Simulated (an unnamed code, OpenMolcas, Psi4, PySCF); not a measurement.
# SiNH4O2: results and run times by method

SiNH4O2 (SMILES N[Si](O)O) has 8 atoms, and is taken here as neutral and with spin multiplicity 2. A run at the CCSD(T)/cc-pVDZ level (80 basis functions) needed 54 s in the unnamed code, on 1 thread of an Arm Neoverse V1.

Neighbour distances: Si–O 1.65 Å, Si–N 1.70 Å, O–H 0.96 Å, N–H 1.01 Å. Single points, computed with the unnamed code. Settings: cc-pVDZ (80 functions); unrestricted. Each run used 1 thread of an Arm Neoverse V1.

| Method | Energy (hartree) | Correlation energy (hartree) | Wall time | Notes |
| --- | --- | --- | --- | --- |
| PBE | −496.78147 | – | 8.7 s |  |
| revPBE | −497.02722 | – | 9.0 s |  |
| r²SCAN | −497.03615 | – | 19 s |  |
| HF | −495.51658 | – | 3.3 s |  |
| B3LYP | −497.17582 | – | 12 s |  |
| HSE06 | −496.80128 | – | 12 s |  |
| ωB97M-V | −497.07298 | – | 93 s |  |
| B2PLYP | −496.85006 | – | 12 s | 8 frozen orbitals |
| MP2 | −496.14092 | −0.62434 | 3.3 s | 8 frozen orbitals |
| RPA@PBE | −496.43777 | −0.96247 | 14 s | 8 frozen orbitals |
| CCSD(T) | −496.18050 | −0.66392 | 54 s | 8 frozen orbitals |

No ratio to PBE is drawn for the higher levels, because of different settings or searches for a lower state. MP2 gives 94 % of the correlation energy of CCSD(T).

The geometry is the same as above. Single points, run with Psi4 1.11. Settings: cc-pVDZ (80 functions); unrestricted.

| Method | Energy (hartree) | Correlation energy (hartree) | Dipole (D) | Hardware | Notes |
| --- | --- | --- | --- | --- | --- |
| revPBE | −497.02722 | – | 1.49 | 1 thread, Intel Xeon Platinum 8488C (Sapphire Rapids) |  |
| r²SCAN | −497.03614 | – | 1.72 | 1 thread, Intel Xeon Platinum 8488C (Sapphire Rapids) |  |
| HF | −495.51658 | – | 2.52 | 1 thread, Intel Xeon 6975P-C (Granite Rapids) | also forces |
| ωB97X-V | −497.03916 | – | 1.86 | 1 thread, Intel Xeon Platinum 8488C (Sapphire Rapids) |  |
| B2PLYP | −496.85009 | – | – | 1 thread, Intel Xeon Platinum 8375C (Ice Lake) | 8 frozen orbitals; density fitting for correlation |
| MP2 | −496.14092 | −0.62434 | – | 1 thread, Intel Xeon 6975P-C (Granite Rapids) | 8 frozen orbitals |
| MP3 | −496.15572 | −0.63914 | – | 1 thread, AMD EPYC 9R45 (Zen 5) | 8 frozen orbitals |
| CCSD(T) | −496.18050 | −0.66392 | – | 1 thread, Intel Xeon 6975P-C (Granite Rapids) | 8 frozen orbitals |

MP2 gives 94 % of the correlation energy of CCSD(T).

The geometry is the same as above. Single points, computed with PySCF 2.14.0. Settings: cc-pVDZ (80 functions); unrestricted. Each one ran with 1 thread of an Arm Neoverse V2.

| Method | Energy (hartree) | Correlation energy (hartree) | Dipole (D) | Notes |
| --- | --- | --- | --- | --- |
| PBE | −496.78147 | – | 1.49 |  |
| r²SCAN | −497.03615 | – | 1.72 |  |
| B3LYP | −497.17582 | – | 1.77 |  |
| CCSD(T) | −496.18050 | −0.66392 | – | 8 frozen orbitals |

The geometry is the same as above. Single points, run with OpenMolcas 26.06. Settings: cc-pVDZ (80 functions). Hardware for each run: 1 thread of an AMD EPYC 9R45 (Zen 5).

| Method | Energy (hartree) | Dipole (D) | Notes |
| --- | --- | --- | --- |
| PBE | −496.78147 | 1.49 | unrestricted; also forces |
| r²SCAN | −497.03615 | 1.72 | unrestricted |
| HF | −495.51658 | 2.52 | unrestricted; also forces |
| B3LYP | −497.17582 | 1.77 | unrestricted; also forces |
| CCSD(T) | −496.18046 | – | 8 frozen orbitals; restricted open-shell |

With matching settings and hardware, B3LYP took about as long as PBE. No ratio to PBE is drawn for r²SCAN or CCSD(T), since the runs differ in settings.

The CCSD(T) (unnamed code) run was launched with `dft run molecule.yaml --threads 1 --pin off --max-ram 3480MiB --events-out events.jsonl --progress --plain --runs-dir runs`.

Times are wall-clock times, each measured once on a host shared with other jobs, which makes it rough. The unnamed code was a development build of December 2026, and later builds may differ in speed. Unless noted, its times include a search for a lower state from other starts. The results hold for the settings shown, and need not be converged.
